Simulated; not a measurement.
# Timings for C22H24O3Si2: PBE and PBE0

C22H24O3Si2 has 51 atoms, and is taken here with a charge of +1 and with spin multiplicity 2. A run at the PBE0-D4/def2-TZVP level (993 basis functions) needed 15 s, on one NVIDIA H100 GPU and 2 threads of an AMD EPYC 7R13 (Zen 3). Every run below took under a minute.

Neighbour distances: Si–C 1.85 to 1.89 Å, C–O 1.36 to 1.38 Å, C–C 1.24 to 1.43 Å, C–H 1.09 to 1.11 Å. Single points, computed with an electronic-structure code. Settings: def2-TZVP (993 functions); unrestricted; no search from other starts; density fitting. Each one ran with one NVIDIA H100 GPU and 2 threads of an AMD EPYC 7R13 (Zen 3).
- PBE-D4 (started from an earlier run): 8.5 s; energy −1656.00422 hartree
- PBE0-D4: 15 s; energy −1656.11106 hartree

No cost ratio is given, since the runs differ in settings.

The PBE0-D4 run was launched with `dft run in.yaml --threads 2 --pin off --events-out ev --progress --plain --max-ram 20480MiB --backend cuda --devices 0, --max-vram 18GiB`.

Times are wall-clock times, each measured once on a host shared with other jobs, which makes it rough. Other jobs may have used the GPU too. The times of the program are those of a development build of December 2026. The results hold for the settings shown, and need not be converged.
